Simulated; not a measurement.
# MgGa27As27 at 2 levels of theory: results, times and hardware

The system is a supercell of composition MgGa27As27. A run at the HSE06 level (55 atoms, 1×1×1 shifted k mesh) took 33 s, on one NVIDIA H100 GPU and 2 threads of an AMD EPYC 7R13 (Zen 3), building on an earlier run. Every run below took under a minute.

Cell: 55 atoms, edges of 12.017 Å, angles of 60°, 22.31 Å³ per atom. Single points with forces, run with an electronic-structure code. Settings: no spin polarisation. Each run used one NVIDIA H100 GPU and 2 threads of an AMD EPYC 7R13 (Zen 3).

| Method | Basis | k mesh | Gap (eV) | Largest force (eV/Å) | Wall time | Notes |
| --- | --- | --- | --- | --- | --- | --- |
| r²SCAN | PAW (an earlier set), 500 eV | 2×2×2 shifted | none | 0.098 | 5.5 s |  |
| HSE06 | PAW (an earlier set), 420 eV | 1×1×1 shifted | – | 0.302 | 33 s | started from an earlier run; also populations and analysis of states |

No ratio is drawn from the two times, since the runs differ in settings. At one k point in this cell, the results of HSE06 may be off.

Times are wall-clock times, each measured once on a host shared with other jobs, which makes it rough. Other jobs may have used the GPU too. The times of the program are those of a development build of December 2026. Results belong to these settings; their convergence is not shown here.
